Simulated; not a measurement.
# The cost of calculations on GaSi2NH6F2

GaSi2NH6F2 has 12 atoms, and is taken here as neutral and with spin multiplicity 1. A run at the r²SCAN-D4/def2-SVP level (140 basis functions) finished in 3.9 s, on 2 threads of an Arm Neoverse V1. Every run below took under ten seconds.

Neighbour distances include: Ga–Si 2.81 Å, Ga–F 1.75 Å, Ga–N 1.91 Å, Si–F 1.71 Å. Single points, run with an electronic-structure code. Each one ran with 2 threads of an Arm Neoverse V1.

| Method | Basis | Energy (hartree) | HOMO–LUMO gap (eV) | Wall time | Notes |
| --- | --- | --- | --- | --- | --- |
| r²SCAN-D4 | def2-SVP (140 functions) | −2761.23604 | 5.21 | 3.9 s | no search from other starts |
| HF | STO-3G (57 functions) | −2725.49498 | – | 0.48 s |  |

No cost ratio is given, since the runs differ in settings.

The r²SCAN-D4/def2-SVP run was launched with `dft run input.yaml --threads 2 --pin off --max-ram 6090MiB --events-out events.jsonl --progress --plain --runs-dir runs`.

Times are wall-clock times, each measured once on a shared host, where other jobs can slow it. The times of the program are those of a development build of December 2026. Unless noted, its times include a search for a lower state from other starts. Results belong to these settings; their convergence is not shown here.
